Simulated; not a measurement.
# How long does r²SCAN take for CH3InO?

CH3InO has 6 atoms, and is taken here as neutral and with spin multiplicity 1. A run at the r²SCAN-D4/def2-SVP level (69 basis functions) took 1.1 s, on 2 threads of an Arm Neoverse V1. Every run below took under ten seconds.

Neighbour distances: In–O 2.32 Å, In–C 2.33 Å, C–O 1.26 Å, C–H 1.12 Å. No bond of normal length joins CHInO, H and H, which come within 0.81 Å. Single points, computed with an electronic-structure code. Hardware for each run: 2 threads of an Arm Neoverse V1.
- r²SCAN-D4 (def2-SVP, 69 functions; no search from other starts; core potential): 1.1 s; energy −305.10946 hartree
- HF (STO-3G, 40 functions): 0.28 s; energy −5795.71799 hartree

No cost ratio is given, since the runs differ in settings.

The r²SCAN-D4/def2-SVP run was launched with `dft run input.yaml --threads 2 --pin off --max-ram 4350MiB --events-out events.jsonl --progress --plain --runs-dir runs`.

Each time is the wall time of a single run on a shared host, where other jobs can slow it. The program was a development build of December 2026, and later builds may differ in speed. Unless noted, its times include a search for a lower state from other starts. Results belong to these settings; their convergence is not shown here.
